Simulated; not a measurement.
# TiIn30O48: results and run times by method

The system is a supercell of composition TiIn30O48 with a charge of −1 per cell. A run at the r²SCAN level (79 atoms, 1×1×1 k mesh) took 47 s, on 8 threads of an Intel Xeon Platinum 8259CL (Cascade Lake). Every run below took under a minute.

Cell: 79 atoms, edges of 10.289 Å, angles of 90°, 13.79 Å³ per atom. Single points with forces, run with an electronic-structure code. Settings: a 1×1×1 k mesh; spin-polarised; total moment held. Each run used 8 threads of an Intel Xeon Platinum 8259CL (Cascade Lake).
- PBE (plane waves to 420 eV with PAW (an earlier set); started from an earlier run): 11 s; gap 0.10 eV, largest force 0.024 eV/Å, net moment 1.00 μB
- r²SCAN (plane waves to 500 eV with PAW (an earlier set)): 47 s; gap 0.17 eV, largest force 0.291 eV/Å, net moment 1.00 μB

No cost ratio is given, since the runs differ in settings.

The r²SCAN run was launched with `dft run input.yaml --threads 8 --pin off --max-ram 19783MiB --backend cpu --events-out ev --progress --plain --runs-dir out`.

Times are wall-clock times, each measured once on a host shared with other jobs, which makes it rough. The times of the program are those of a development build of December 2026. With spin, its times can include a search for a lower state. Gaps lie between the cell's highest filled and lowest empty level on the k mesh. Some runs may not have reached the lowest state. The results hold for the settings shown, and need not be converged.
